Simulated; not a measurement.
# Timings for C3H8S2: PBE, CCSD(T) and more

C3H8S2 (SMILES CSC(C)S) has 13 atoms, and is taken here as neutral and with spin multiplicity 1. A run at the CCSD(T)/def2-TZVPP level (289 basis functions) finished in 7.5 min, on 4 threads of an Arm Neoverse N1. Every run below took under ten minutes.

Neighbour distances: C–S 1.80 to 1.81 Å, C–C 1.51 Å, S–H 1.34 Å, C–H 1.09 Å. Single points, run with an electronic-structure code. Each run used 4 threads of an Arm Neoverse N1.

| Method | Basis | Energy (hartree) | Correlation energy (hartree) | HOMO–LUMO gap (eV) | Dipole (D) | Wall time | Notes |
| --- | --- | --- | --- | --- | --- | --- | --- |
| PBE-D4 | def2-TZVPP (289 functions) | −915.08458 | – | 4.61 | 2.30 | 5.5 s | also forces |
| r²SCAN-D4 | def2-TZVPP (289 functions) | −915.45781 | – | 5.14 | 2.44 | 11 s | also forces |
| PBE0-D4 | def2-TZVPP (289 functions) | −915.17038 | – | 6.82 | – | 7.0 s |  |
| ωB97M-V | def2-TZVPP (289 functions) | −915.46957 | – | 10.93 | 2.32 | 25 s | also forces |
| ωB97X-V | def2-TZVPP (289 functions) | −915.43329 | – | 11.34 | – | 17 s |  |
| B2PLYP | def2-TZVPP (289 functions) | −915.21311 | – | – | – | 13 s | 13 frozen orbitals |
| MP2 | def2-QZVPP (551 functions) | −914.36545 | −0.95343 | – | – | 55 s | 13 frozen orbitals |
| CCSD(T) | def2-TZVPP (289 functions) | −914.37631 | −0.99266 | – | – | 7.5 min | 13 frozen orbitals |

At the same numerical settings on the same kind of machine, r²SCAN-D4/def2-TZVPP took about 1.9 times as long as PBE-D4/def2-TZVPP, and ωB97M-V/def2-TZVPP about 4.5 times. No ratio to PBE-D4/def2-TZVPP is drawn for the other higher levels, since the runs differ in settings.

The CCSD(T)/def2-TZVPP run was launched with `dft run in.yaml --threads 4 --pin off --events-out ev --progress --plain --max-ram 10444MiB`.

Each time is the wall time of a single run on a host shared with other jobs, which makes it rough. The times of the program are those of a development build of December 2026. Unless noted, its times include a search for a lower state from other starts. The results hold for the settings shown, and need not be converged.
